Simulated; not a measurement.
# How long does r²SCAN take for GaBSiHF?

GaBSiHF has 5 atoms, and is taken here as neutral and with spin multiplicity 3, which need not be its ground state. A run at the r²SCAN-D4/def2-SVP level (83 basis functions) needed 4.2 s, on 1 thread of an Intel Xeon Platinum 8375C (Ice Lake).

Neighbour distances include: Ga–Si 2.85 Å, Ga–F 1.80 Å, Ga–B 2.06 Å, B–Si 1.86 Å. Single points, run with an electronic-structure code. Settings: unrestricted. Each one ran with 1 thread of an Intel Xeon Platinum 8375C (Ice Lake).

| Method | Basis | Energy (hartree) | Wall time | Notes |
| --- | --- | --- | --- | --- |
| r²SCAN-D4 | def2-SVP (83 functions) | −2338.99973 | 4.2 s | no search from other starts |
| HF | STO-3G (38 functions) | −2309.40203 | 9.3 s |  |

No cost ratio is given, since the runs differ in settings. ⟨S²⟩ of the unrestricted determinant reaches 2.71, against 2.00 for a pure spin state.

The r²SCAN-D4/def2-SVP run was launched with `dft run input.yaml --threads 1 --pin off --max-ram 2610MiB --events-out events.jsonl --progress --plain --runs-dir runs`.

Each time is the wall time of a single run on a shared host, where other jobs can slow it. The times of the program are those of a development build of December 2026. Unless noted, its times include a search for a lower state from other starts. The results hold for the settings shown, and need not be converged.
